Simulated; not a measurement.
# Timings for Tl3I2: PBE, CCSD(T) and more

Tl3I2 has 5 atoms, and is taken here as neutral and with spin multiplicity 2. A run at the CCSD(T)/def2-SVP level (130 basis functions) needed 95 s, on 4 threads of an Intel Xeon Platinum 8488C (Sapphire Rapids), building on an earlier run. Every run below took under five minutes.

Neighbour distances: Tl–Tl 3.47 to 3.49 Å, Tl–I 3.08 to 3.38 Å. Single points, computed with an electronic-structure code. Settings: unrestricted; no search from other starts; core potential; started from an earlier run. Hardware for each run: 4 threads of an Intel Xeon Platinum 8488C (Sapphire Rapids).

| Method | Basis | Energy (hartree) | Correlation energy (hartree) | Dipole (D) | Wall time | Notes |
| --- | --- | --- | --- | --- | --- | --- |
| PBE-D4 | def2-TZVP (250 functions) | −1113.29204 | – | 4.54 | 5.5 s | also forces |
| r²SCAN-D4 | def2-TZVP (250 functions) | −1113.66987 | – | – | 9.5 s |  |
| B3LYP-D4 | def2-TZVP (250 functions) | −1113.59095 | – | – | 16 s |  |
| PBE0-D4 | def2-TZVP (250 functions) | −1113.22516 | – | – | 14 s |  |
| r²SCANh-D4 | def2-TZVP (250 functions) | −1113.57664 | – | – | 17 s |  |
| B2PLYP | def2-TZVP (250 functions) | −1112.18246 | – | – | 16 s | 20 frozen orbitals |
| MP2 | def2-TZVP (250 functions) | −1110.18864 | −2.11643 | – | 15 s | 20 frozen orbitals |
| CCSD(T) | def2-SVP (130 functions) | −1108.55916 | −0.51187 | – | 95 s | 20 frozen orbitals |

No ratio to PBE-D4/def2-TZVP is drawn for the higher levels, since the runs differ in settings.

The CCSD(T)/def2-SVP run was launched with `dft run in.yaml --threads 4 --pin off --events-out ev --progress --plain --max-ram 4787MiB`.

Each time is the wall time of a single run on a host shared with other jobs, which makes it rough. The times of the program are those of a development build of December 2026. The results hold for the settings shown, and need not be converged.
